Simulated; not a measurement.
# The cost of calculations on BP2H

BP2H has 4 atoms, and is taken here as neutral and with spin multiplicity 3, which need not be its ground state. A run at the CCSDT(Q)/cc-pVDZ level (55 basis functions) finished in 81 s, on 1 thread of an Intel Xeon at 2.6 GHz. Every run below took under five minutes.

Neighbour distances: P–P 2.07 Å, B–P 1.83 Å, B–H 1.18 Å. Single points, run with an electronic-structure code. Hardware for each run: 1 thread of an Intel Xeon at 2.6 GHz.

| Method | Basis | Energy (hartree) | Correlation energy (hartree) | Dipole (D) | Wall time | Notes |
| --- | --- | --- | --- | --- | --- | --- |
| PBE | cc-pVDZ (55 functions) | −707.71818 | – | – | 5.5 s | unrestricted |
| r²SCAN | cc-pVDZ (55 functions) | −708.00719 | – | 0.34 | 6.0 s | unrestricted; also forces |
| HF | cc-pVDZ (55 functions) | −706.66870 | – | – | 2.1 s | unrestricted |
| B3LYP | cc-pVDZ (55 functions) | −708.10428 | – | – | 2.0 s | unrestricted |
| r²SCAN0 | cc-pVDZ (55 functions) | −707.99625 | – | – | 4.1 s | unrestricted |
| r²SCANh | cc-pVDZ (55 functions) | −708.00261 | – | – | 3.3 s | unrestricted |
| B2PLYP | cc-pVDZ (55 functions) | −707.77408 | – | – | 2.8 s | 11 frozen orbitals; unrestricted |
| MP2 | cc-pVDZ (55 functions) | −706.95999 | −0.30540 | – | 5.5 s | 11 frozen orbitals; restricted open-shell |
| RPA@PBE | cc-pVDZ (55 functions) | −707.14266 | −0.50026 | – | 8.5 s | 11 frozen orbitals; unrestricted |
| MRCISD+Q(4,8) | 6-31G (37 functions) | −708.18373 | – | – | 13 s | frozen core; restricted open-shell; scalar-relativistic |
| CCSD(T) | cc-pVDZ (55 functions) | −707.00154 | −0.33284 | – | 1.7 s | 11 frozen orbitals; unrestricted; no search from other starts |
| CCSDT(Q) | cc-pVDZ (55 functions) | −707.00451 | −0.33581 | – | 81 s | 11 frozen orbitals; unrestricted |

No ratio to PBE/cc-pVDZ is drawn for the higher levels, because of different settings or searches for a lower state.

The CCSDT(Q)/cc-pVDZ run was launched with `dft run in.yaml --threads 1 --pin off --events-out ev --progress --plain --max-ram 2393MiB`.

Times are wall-clock times, each measured once on a host shared with other jobs, which makes it rough. The program was a development build of December 2026, and later builds may differ in speed. Unless noted, its times include a search for a lower state from other starts. Results belong to these settings; their convergence is not shown here.
